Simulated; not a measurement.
# The cost of calculations on C9H17N2Y

C9H17N2Y has 29 atoms, and is taken here as neutral and with spin multiplicity 1. A run at the CCSD(T)/def2-TZVPP level (635 basis functions) took 2.1 min, on one NVIDIA H100 GPU and 11 threads of an AMD EPYC 7R13 (Zen 3). Every run below took under five minutes.

Neighbour distances include: Y–N 2.14 to 2.17 Å, Y–C 2.63 to 3.26 Å, C–N 1.43 to 1.44 Å, C–C 1.41 to 1.42 Å. Single points, computed with an electronic-structure code. Settings: core potential. Hardware for each run: one NVIDIA H100 GPU and 11 threads of an AMD EPYC 7R13 (Zen 3).

| Method | Basis | Energy (hartree) | Correlation energy (hartree) | HOMO–LUMO gap (eV) | Dipole (D) | Wall time | Notes |
| --- | --- | --- | --- | --- | --- | --- | --- |
| LDA | def2-TZVPP (635 functions) | −496.96414 | – | 2.29 | – | 3.2 s |  |
| revPBE-D4 | def2-TZVPP (635 functions) | −501.22893 | – | 2.45 | – | 6.5 s |  |
| B97M-V | def2-TZVPP (635 functions) | −501.27933 | – | 2.69 | – | 9.5 s |  |
| r²SCAN-D4 | def2-TZVPP (635 functions) | −501.01360 | – | 2.87 | 1.33 | 7.5 s | also forces |
| HSE06-D4 | def2-TZVPP (635 functions) | −500.68791 | – | 3.52 | – | 4.9 s |  |
| PBE0-D4 | def2-TZVPP (635 functions) | −500.71784 | – | 4.28 | – | 6.5 s |  |
| ωB97X-V | def2-TZVPP (635 functions) | −501.11269 | – | 8.23 | – | 6.0 s |  |
| PBE-QIDH | def2-TZVPP (635 functions) | −500.58257 | – | – | – | 10 s | 11 frozen orbitals |
| MP2 | def2-QZVPP (1218 functions) | −500.14266 | −2.39860 | – | – | 14 s | 11 frozen orbitals |
| RPA@PBE | def2-TZVPP (635 functions) | −501.16012 | −3.56336 | – | – | 7.0 s | 11 frozen orbitals |
| CCSD(T) | def2-TZVPP (635 functions) | −500.11914 | −2.39879 | – | – | 2.1 min | 11 frozen orbitals |

No ratio to LDA/def2-TZVPP is drawn for the higher levels, because of different settings or a GPU on a shared host.

The CCSD(T)/def2-TZVPP run was launched with `dft run in.yaml --threads 11 --pin off --events-out ev --progress --plain --max-ram 174080MiB --backend cuda --devices 0, --max-vram 75GiB`.

Times are wall-clock times, each measured once on a shared host, where other jobs can slow it. The program was a development build of December 2026, and later builds may differ in speed. Unless noted, its times include a search for a lower state from other starts. The results hold for the settings shown, and need not be converged.
